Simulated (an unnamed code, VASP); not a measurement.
# Timings for LiCuF4: PBEsol and r²SCAN

The system is a crystal of composition LiCuF4. A relaxation of cell and atoms at the r²SCAN+rVV10 level (6 atoms, 6×6×6 k mesh) took 31 min in VASP, with 1 MPI rank on an Intel Xeon.

Starting cell: 6 atoms, space group P4/mmm, edges of 3.422, 3.422 and 4.920 Å, angles of 90°, 9.60 Å³ per atom. Relaxation of cell and atoms, computed with VASP 6.6.1. Settings: plane waves to 830 eV with PAW (Cu, F, Li_sv); a 6×6×6 k mesh; no spin polarisation. r²SCAN+rVV10 took 31 min with 1 MPI rank on an Intel Xeon. Result: relaxed volume 9.44 Å³/atom, no gap.

The time of r²SCAN+rVV10 includes a first relaxation with PBE, which took 7.4 min.

Starting cell: 6 atoms, space group P1, edges of 3.452, 3.448 and 4.953 Å, angles of 90.5°, 90.7° and 90°, 9.82 Å³ per atom. Relaxation of cell and atoms, run with the unnamed code. Settings: plane waves to 420 eV with PAW; a 6×6×4 k mesh; no spin polarisation. PBEsol result: relaxed volume 10.90 Å³/atom, gap 0.56 eV.

Each step of the r²SCAN+rVV10 run was launched with `mpirun -np 1 vasp_std > vasp.out`.

Times are wall-clock times, each measured once on a shared host, where other jobs can slow it. Gaps are read on the k mesh, which can miss the band edges. Results belong to these settings; their convergence is not shown here.
